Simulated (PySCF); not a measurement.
# C5H11AsO: results and run times by method

C5H11AsO (SMILES CCCC(=O)C[AsH2]) has 18 atoms, and is taken here as neutral and with spin multiplicity 1. A TDDFT calculation at the B3LYP/def2-SVPD level (249 basis functions) took 1.8 min in PySCF, on 1 thread of an Arm Neoverse N1. Every run below took under five minutes.

Neighbour distances include: C–As 2.00 Å, C–O 1.21 Å, C–C 1.49 to 1.53 Å, As–H 1.50 Å. TDDFT calculation with polarisability, run with PySCF 2.14.0 (with in-house routines). Settings: def2-SVPD (249 functions); density fitting. B3LYP (8 singlets and 3 triplets) took 1.8 min on 1 thread of an Arm Neoverse N1. Result: lowest singlet excitation 4.27 eV, HOMO–LUMO gap 5.92 eV.

The geometry is the same as above. NMR calculation with field gradients and fields on a grid, run with PySCF 2.14.0 (with in-house routines). Settings: pcSseg-1 (198 functions); density fitting. PBE0 took 75 s on 1 thread of an Arm Neoverse N1. Result: mean C shielding 119.1 ppm, mean H shielding 29.55 ppm, HOMO–LUMO gap 6.47 eV.

Each time is the wall time of a single run on a shared host, where other jobs can slow it. Results belong to these settings; their convergence is not shown here.
